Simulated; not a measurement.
# The cost of calculations on CuBN2H

CuBN2H has 5 atoms, and is taken here as neutral and with spin multiplicity 2. A run at the r²SCAN-D4/def2-SVP level (78 basis functions) needed 6.0 s, on 1 thread of an Arm Neoverse V1. Every run below took under ten seconds.

Neighbour distances: Cu–N 1.87 to 1.91 Å, Cu–B 1.93 Å, B–N 1.31 to 1.37 Å, N–H 1.01 Å. Single points, run with an electronic-structure code. Settings: unrestricted. Each one ran with 1 thread of an Arm Neoverse V1.
- r²SCAN-D4 (def2-SVP, 78 functions; no search from other starts): 6.0 s; energy −1774.98403 hartree
- HF (STO-3G, 34 functions): 4.8 s; energy −1752.90447 hartree

No ratio is drawn from the two times, since the runs differ in settings. ⟨S²⟩ of the unrestricted determinant reaches 2.05, against 0.75 for a pure spin state.

The r²SCAN-D4/def2-SVP run was launched with `dft run input.yaml --threads 1 --pin off --max-ram 2610MiB --events-out events.jsonl --progress --plain --runs-dir runs`.

Each time is the wall time of a single run on a shared host, where other jobs can slow it. The times of the program are those of a development build of December 2026. Unless noted, its times include a search for a lower state from other starts. The results hold for the settings shown, and need not be converged.
